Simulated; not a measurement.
# How long does HSE06 take for In32O46F2?

The system is a supercell of composition In32O46F2. A run at the HSE06 level (80 atoms, 1×1×1 shifted k mesh) finished in 26 s, on one NVIDIA GB200 GPU and 8 threads of an Arm Neoverse V2. Every run below took under a minute.

Cell: 80 atoms, edges of 10.161 Å, angles of 90°, 13.12 Å³ per atom. Single point with forces, populations and analysis of states, run with an electronic-structure code. Settings: plane waves to 420 eV with PAW; a 1×1×1 shifted k mesh; no spin polarisation; symmetry off. HSE06 took 26 s on one NVIDIA GB200 GPU and 8 threads of an Arm Neoverse V2. Result: gap 1.63 eV, largest force 0.152 eV/Å.

At one k point in this cell, the results of HSE06 may be off.

Starting cell: 80 atoms, edges of 10.161 Å, angles of 90°, 13.12 Å³ per atom. Its atoms' positions may differ from those above. Relaxation of the atoms, computed with an electronic-structure code. Further output: populations. Settings: plane waves to 420 eV with PAW; a 1×1×1 shifted k mesh; no spin polarisation; symmetry off. PBEsol took 4.4 s on one NVIDIA GB200 GPU and 8 threads of an Arm Neoverse V2. Result: gap 1.37 eV.

The HSE06 run was launched with `dft run in.yaml --threads 8 --pin off --max-ram 118750MiB --runs-dir r --events-out ev --progress --plain --backend cuda --devices 0, --max-vram 170GiB`.

Times are wall-clock times, each measured once on a host shared with other jobs, which makes it rough. Other jobs may have used the GPU too. The program was a development build of December 2026, and later builds may differ in speed. Gaps lie between the cell's highest filled and lowest empty level on the k mesh. Results belong to these settings; their convergence is not shown here.
